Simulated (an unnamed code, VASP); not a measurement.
MoH4: results and run times by method

The system is a crystal of composition MoH4. A run at the r²SCAN+rVV10+U level (5 atoms, 8×8×8 k mesh) needed 3.4 min in VASP, with 1 MPI rank on an Intel Xeon Platinum 8488C (Sapphire Rapids).

Starting cell: 5 atoms, space group I-43m, edges of 4.395 Å, angles of 109.5°, 13.07 Å³ per atom. Relaxation of cell and atoms, run with the unnamed code. Settings: plane waves to 420 eV with PAW; a 6×6×6 k mesh; no spin polarisation; PBE. Result: relaxed volume 7.32 Å³/atom, no gap.

Another cell: 5 atoms, space group I-43m, edges of 4.734 Å, angles of 109.5°, 16.33 Å³ per atom. Single point with forces and stress, run with VASP 6.6.1. Settings: plane waves to 500 eV with PAW (H, Mo); an 8×8×8 k mesh; no spin polarisation. r²SCAN+rVV10+U (U = 1 eV on Mo) took 3.4 min with 1 MPI rank on an Intel Xeon Platinum 8488C (Sapphire Rapids). Result: no gap, pressure 58.0 GPa, largest force 19.365 eV/Å.

The forces show that the atoms are well away from equilibrium.

The r²SCAN+rVV10+U run was launched with:
    mpirun -np 1 vasp_std > vasp.out

Times are wall-clock times, each measured once on a shared host, where other jobs can slow it. The results hold for the settings shown, and need not be converged.
